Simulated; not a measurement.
# CH9AlSi3: results and run times by method

CH9AlSi3 (SMILES [SiH3][C]1([SiH3])[AlH][SiH2]1) has 14 atoms, and is taken here as neutral and with spin multiplicity 1. A geometry optimisation at the PBE0-D4/def2-TZVP level (233 basis functions) needed 2.0 min, on 4 threads of an Intel Xeon Platinum 8175M (Skylake).

Neighbour distances at the start include: Al–Si 2.34 Å, Si–C 1.87 to 1.96 Å, Al–C 1.97 Å, Si–H 1.51 Å. Geometry optimisation, computed with an electronic-structure code. Settings: def2-TZVP (233 functions). PBE0-D4 took 2.0 min on 4 threads of an Intel Xeon Platinum 8175M (Skylake). Result: energy −1153.91754 hartree, dipole 1.49 D.

Neighbour distances at the start include: Al–Si 2.37 Å, Si–C 1.80 to 1.88 Å, Al–C 1.92 Å, Si–H 1.41 to 1.51 Å. Geometry optimisation, computed with an electronic-structure code. Settings: def2-SVP (131 functions). PBE-D4 took 16 s on 4 threads of an Intel Xeon Platinum 8175M (Skylake). Result: energy −1153.35019 hartree, dipole 1.36 D.

The PBE0-D4/def2-TZVP run was launched with `dft run in.yaml --threads 4 --pin off --events-out ev --progress --plain --max-ram 10444MiB`.

Times are wall-clock times, each measured once on a host shared with other jobs, which makes it rough. The program was a development build of December 2026, and later builds may differ in speed. Unless noted, its times include a search for a lower state from other starts. Results belong to these settings; their convergence is not shown here.
